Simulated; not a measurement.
# Li4S2 at 6 levels of theory: results, times and hardware

Li4S2 has 6 atoms, and is taken here with a charge of +1 and with spin multiplicity 2. A run at the CCSD(T)/def2-TZVPP level (160 basis functions) took 60 s, on 4 threads of an Arm Neoverse V1, building on an earlier run.

Neighbour distances: Li–S 2.16 to 2.28 Å. Single points, computed with an electronic-structure code. Settings: unrestricted; no search from other starts; started from an earlier run. Each run used 4 threads of an Arm Neoverse V1.
- PBE-D4 (def2-TZVP, 130 functions; also forces): 3.8 s; energy −826.04193 hartree
- r²SCAN-D4 (def2-TZVP, 130 functions): 12 s; energy −826.40814 hartree
- BHLYP-D4 (def2-TZVP, 130 functions): 4.2 s; energy −826.48824 hartree
- HSE06-D4 (def2-TZVP, 130 functions): 4.2 s; energy −826.10746 hartree
- PBE0-D4 (def2-TZVP, 130 functions): 4.8 s; energy −826.12578 hartree
- CCSD(T) (def2-TZVPP, 160 functions; 10 frozen orbitals): 60 s; energy −825.47172 hartree, correlation energy −0.54247 hartree

No ratio to PBE-D4/def2-TZVP is drawn for the higher levels, since the runs differ in settings.

The CCSD(T)/def2-TZVPP run was launched with `dft run in.yaml --threads 4 --pin off --events-out ev --progress --plain --max-ram 3916MiB`.

Each time is the wall time of a single run on a host shared with other jobs, which makes it rough. The times of the program are those of a development build of December 2026. The results hold for the settings shown, and need not be converged.
